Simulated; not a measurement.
# In31NO48 at 3 levels of theory: results, times and hardware

The system is a supercell of composition In31NO48. A run at the HSE06 level (80 atoms, 1×1×1 k mesh) needed 19 s, on one NVIDIA H100 GPU and 4 threads of an AMD EPYC 7R13 (Zen 3), building on an earlier run.

Cell: 80 atoms, edges of 10.289 Å, angles of 90°, 13.61 Å³ per atom. Single points with forces, run with an electronic-structure code. Settings: a 1×1×1 k mesh; no spin polarisation. Each one ran with one NVIDIA H100 GPU and 4 threads of an AMD EPYC 7R13 (Zen 3).

| Method | Basis | Gap (eV) | Largest force (eV/Å) | Wall time | Notes |
| --- | --- | --- | --- | --- | --- |
| PBE | PAW (an earlier set), 420 eV | 0.67 | 0.014 | 4.9 s | started from an earlier run |
| r²SCAN | PAW (an earlier set), 500 eV | 1.07 | 0.332 | 5.8 s |  |
| HSE06 | PAW (an earlier set), 420 eV | 2.02 | 1.101 | 19 s | started from an earlier run; also populations and analysis of states |

No ratio to PBE is drawn for r²SCAN or HSE06, since the runs differ in settings. From PBE to HSE06 the gap goes from 0.67 to 2.02 eV.

Times are wall-clock times, each measured once on a shared host, where other jobs can slow it. Other jobs may have used the GPU too. The times of the program are those of a development build of December 2026. Gaps lie between the cell's highest filled and lowest empty level on the k mesh. Results belong to these settings; their convergence is not shown here.
